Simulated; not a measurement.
# How long does MP2 take for Ba6S5?

Ba6S5 has 11 atoms, and is taken here with a charge of +1 and with spin multiplicity 4, which need not be its ground state. A run at the MP2/def2-SVP level (270 basis functions) finished in 37 s, on 4 threads of an Arm Neoverse V1, building on an earlier run. Every run below took under five minutes.

Neighbour distances: Ba–Ba 3.92 to 4.91 Å, Ba–S 2.91 to 3.25 Å. Single points, run with an electronic-structure code. Settings: def2-SVP (270 functions); unrestricted; no search from other starts; core potential; started from an earlier run. Each run used 4 threads of an Arm Neoverse V1.

| Method | Energy (hartree) | Correlation energy (hartree) | Wall time | Notes |
| --- | --- | --- | --- | --- |
| BLYP-D4 | −2143.55309 | – | 35 s |  |
| PBE-D4 | −2142.96741 | – | 36 s |  |
| B97M-V | −2143.25302 | – | 2.8 min |  |
| r²SCAN-D4 | −2143.65681 | – | 69 s |  |
| PBE0-D4 | −2143.01570 | – | 50 s |  |
| MP2 | −2139.47454 | −1.30004 | 37 s | 25 frozen orbitals |

No ratio to PBE-D4 is drawn for the higher levels, because of a start from an earlier run.

The MP2 run was launched with `dft run in.yaml --threads 4 --pin off --events-out ev --progress --plain --max-ram 6963MiB`.

Each time is the wall time of a single run on a shared host, where other jobs can slow it. The program was a development build of December 2026, and later builds may differ in speed. Results belong to these settings; their convergence is not shown here.
